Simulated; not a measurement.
# What r²SCAN and PBE0 cost for ZnSi2HO

ZnSi2HO (SMILES [O]1[Si]2=[SiH][Zn-]12) has 5 atoms, and is taken here with a charge of −1 and with spin multiplicity 3, which need not be its ground state. A run at the PBE0/def2-TZVPD level (186 basis functions) took 25 s, on 2 threads of an Arm Neoverse V1. Every run below took under a minute.

Neighbour distances include: Zn–Si 2.42 to 2.62 Å, Zn–O 1.98 Å, Si–Si 2.43 Å, Si–O 1.66 Å. Single point, run with an electronic-structure code. Settings: def2-TZVPD (186 functions); unrestricted. PBE0 took 25 s on 2 threads of an Arm Neoverse V1. Result: energy −2433.69132 hartree.

Another geometry was used too. Neighbour distances include: Zn–Si 2.38 to 2.60 Å, Zn–O 1.97 Å, Si–Si 2.40 Å, Si–O 1.67 Å. Single point, computed with an electronic-structure code. Settings: def2-SVPD (113 functions); unrestricted; no search from other starts. r²SCAN-D4 took 6.3 s on 2 threads of an Arm Neoverse V1. Result: energy −2433.63451 hartree.

The PBE0/def2-TZVPD run was launched with `dft run input.yaml --threads 2 --pin off --max-ram 4350MiB --events-out events.jsonl --progress --plain --runs-dir runs`.

Each time is the wall time of a single run on a host shared with other jobs, which makes it rough. The program was a development build of December 2026, and later builds may differ in speed. Unless noted, its times include a search for a lower state from other starts. The results hold for the settings shown, and need not be converged.
